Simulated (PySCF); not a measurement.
C5H8O at 2 levels of theory: results, times and hardware

C5H8O (SMILES C=C=CCOC) has 14 atoms, and is taken here as neutral and with spin multiplicity 1. An NMR calculation at the PBE0/pcSseg-1 level (142 basis functions) finished in 14 s in PySCF, on 1 thread of an Arm Neoverse V2. Every run below took under a minute.

Neighbour distances: C–O 1.39 to 1.40 Å, C–C 1.31 to 1.50 Å, C–H 1.10 to 1.11 Å. NMR calculations, run with PySCF 2.14.0 (with in-house routines). Settings: density fitting. Each run used 1 thread of an Arm Neoverse V2.

Method    Basis                     Mean C shielding (ppm)  Mean H shielding (ppm)  HOMO–LUMO gap (eV)  Wall time  Notes
PBE0      pcSseg-1 (142 functions)  78.3                    27.18                   7.55                14 s       also field gradients and fields on a grid
mPW1PW91  pcSseg-2 (328 functions)  75.1                    27.17                   7.46                41 s

No cost ratio is given, since the runs differ in settings.

Times are wall-clock times, each measured once on a host shared with other jobs, which makes it rough. Results belong to these settings; their convergence is not shown here.
